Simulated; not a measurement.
How long does r²SCAN take for C3H8LiSi?

C3H8LiSi (SMILES [Li][SiH+]C(C)C) has 13 atoms, and is taken here with a charge of +1 and with spin multiplicity 1. A run at the r²SCAN-D4/def2-SVP level (109 basis functions) took 4.2 s, on 2 threads of an Arm Neoverse N1. Every run below took under ten seconds.

Neighbour distances include: Si–C 1.92 Å, Li–Si 2.59 Å, C–C 1.53 Å, Si–H 1.49 Å. Single points, run with an electronic-structure code. Hardware for each run: 2 threads of an Arm Neoverse N1.

Method     Basis                     Energy (hartree)  Wall time  Notes
r²SCAN-D4  def2-SVP (109 functions)  −415.58899        4.2 s      no search from other starts
HF         STO-3G (37 functions)     −409.67111        0.30 s

No ratio is drawn from the two times, since the runs differ in settings.

The r²SCAN-D4/def2-SVP run was launched with:
    dft run input.yaml --threads 2 --pin off --max-ram 4350MiB --events-out events.jsonl --progress --plain --runs-dir runs

Times are wall-clock times, each measured once on a host shared with other jobs, which makes it rough. The times of the program are those of a development build of December 2026. Unless noted, its times include a search for a lower state from other starts. The results hold for the settings shown, and need not be converged.
